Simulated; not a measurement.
# What PBE and CCSD(T) cost for NaSiH2O

NaSiH2O has 5 atoms, and is taken here with a charge of +1 and with spin multiplicity 1. A run at the CCSD(T)/def2-TZVPP level (133 basis functions) needed 8.5 s, on 2 threads of an Arm Neoverse N1.

Neighbour distances: Si–O 1.52 Å, Na–O 2.15 Å, H–H 0.75 Å. No bond of normal length joins NaSiO and H2, which come within 2.49 Å. Single points, run with an electronic-structure code. Settings: def2-TZVPP (133 functions). Each one ran with 2 threads of an Arm Neoverse N1.

| Method | Energy (hartree) | Correlation energy (hartree) | HOMO–LUMO gap (eV) | Wall time | Notes |
| --- | --- | --- | --- | --- | --- |
| PBE-D4 | −527.73540 | – | – | 1.8 s |  |
| r²SCAN-D4 | −527.98395 | – | – | 3.7 s |  |
| B3LYP-D4 | −528.12444 | – | – | 2.7 s |  |
| PBE0-D4 | −527.77097 | – | 7.28 | 2.2 s |  |
| ωB97M-V | −528.02936 | – | – | 8.5 s |  |
| CCSD(T) | −527.26350 | −0.55365 | – | 8.5 s | 7 frozen orbitals |

On like hardware and at like settings, r²SCAN-D4 took about 2.1 times as long as PBE-D4, ωB97M-V about 4.9 times and CCSD(T) about 4.9 times.

The CCSD(T) run was launched with `dft run in.yaml --threads 2 --pin off --events-out ev --progress --plain --max-ram 4352MiB`.

Times are wall-clock times, each measured once on a shared host, where other jobs can slow it. The program was a development build of December 2026, and later builds may differ in speed. Unless noted, its times include a search for a lower state from other starts. Results belong to these settings; their convergence is not shown here.
